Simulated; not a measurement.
Re2O2: results and run times by method

Re2O2 has 4 atoms, and is taken here with a charge of +1 and with spin multiplicity 2. A run at the CCSD(T)/def2-TZVP level (142 basis functions) took 3.5 min, on 4 threads of an Arm Neoverse V2, building on an earlier run.

Neighbour distances: Re–Re 2.24 Å, Re–O 1.66 Å. Single points, run with an electronic-structure code. Settings: def2-TZVP (142 functions); unrestricted; no search from other starts; core potential; started from an earlier run. Each one ran with 4 threads of an Arm Neoverse V2.

Method      Energy (hartree)  Correlation energy (hartree)  Wall time  Notes
PBE-D4      −306.76111        –                             2.1 s
r²SCAN-D4   −306.79576        –                             12 s
HF          −304.48663        –                             2.7 s      also forces
BHLYP-D4    −306.35401        –                             8.0 s
PBE0-D4     −306.57923        –                             8.0 s
r²SCANh-D4  −306.71464        –                             14 s
RPA@PBE     −306.17503        −1.88690                      4.1 s      2 frozen orbitals
CCSD(T)     −305.74092        −1.25429                      3.5 min    2 frozen orbitals

No ratio to PBE-D4 is drawn for the higher levels, because of different settings or a start from an earlier run. ⟨S²⟩ of the unrestricted determinant reaches 3.80, against 0.75 for a pure spin state. The T1 diagnostic reaches 0.090, so coupled cluster is less dependable here than usual.

The CCSD(T) run was launched with:
    dft run in.yaml --threads 4 --pin off --events-out ev --progress --plain --max-ram 3916MiB

Times are wall-clock times, each measured once on a host shared with other jobs, which makes it rough. The times of the program are those of a development build of December 2026. Results belong to these settings; their convergence is not shown here.
